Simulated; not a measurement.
# GeF2 at 2 levels of theory: results, times and hardware

The system is a periodic cell of composition GeF2. A run at the r²SCAN level (6 atoms, 8×4×6 k mesh) took 45 s, on 1 thread of an Intel Xeon Platinum 8375C (Ice Lake). Every run below took under five minutes.

Cell: 6 atoms, edges of 4.369, 6.525 and 5.547 Å, angles of 90°, 129.3° and 90°, 20.41 Å³ per atom. Single points with forces and stress, run with an electronic-structure code. Settings: an 8×4×6 k mesh; no spin polarisation. Each run used 1 thread of an Intel Xeon Platinum 8375C (Ice Lake).

| Method | Basis | Gap (eV) | Pressure (GPa) | Largest force (eV/Å) | Wall time | Notes |
| --- | --- | --- | --- | --- | --- | --- |
| PBE | PAW, 420 eV | 4.68 | 0.0 | 0.001 | 3.0 min | also bands on a path, DOS, Bader charges, populations and fields on a grid |
| r²SCAN | PAW, 500 eV | 5.09 | −3.1 | 0.675 | 45 s |  |

No ratio is drawn from the two times, since the runs differ in settings.

The r²SCAN run was launched with `dft run input.yaml --threads 1 --pin off --max-ram 2560MiB --backend cpu --events-out ev --progress --plain --runs-dir out`.

Times are wall-clock times, each measured once on a host shared with other jobs, which makes it rough. The program was a development build of December 2026, and later builds may differ in speed. Gaps are read on the k mesh, which can miss the band edges. The results hold for the settings shown, and need not be converged.
